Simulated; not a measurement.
# PbF4: results and run times by method

The system is a crystal of composition PbF4. A relaxation of cell and atoms at the r²SCAN+rVV10 level (5 atoms, 6×6×6 k mesh) took 14 s, on 2 threads of an Arm Neoverse V2. Every run below took under a minute.

Starting cell: 5 atoms, space group Im-3m, edges of 4.391 Å, angles of 109.5°, 13.04 Å³ per atom. Relaxation of cell and atoms, run with an electronic-structure code. Settings: plane waves to 500 eV with PAW; a 6×6×6 k mesh; no spin polarisation. r²SCAN+rVV10 took 14 s on 2 threads of an Arm Neoverse V2. Result: relaxed volume 12.60 Å³/atom, no gap.

Starting cell: 5 atoms, space group Im-3m, edges of 4.574 Å, angles of 109.5°, 14.73 Å³ per atom. Relaxation of cell and atoms, computed with an electronic-structure code. Settings: plane waves to 420 eV with PAW; a 3×3×3 k mesh; no spin polarisation. PBE took 1.4 s on 1 thread of an Intel Xeon 6975P-C (Granite Rapids). Result: relaxed volume 13.57 Å³/atom, no gap.

The r²SCAN+rVV10 run was launched with `dft run input.yaml --threads 2 --pin off --max-ram 2211MiB --backend cpu --events-out ev --progress --plain --runs-dir out`.

Times are wall-clock times, each measured once on a host shared with other jobs, which makes it rough. The times of the program are those of a development build of December 2026. The 3×3×3 mesh is coarse, and a denser one would cost more. Results belong to these settings; their convergence is not shown here.
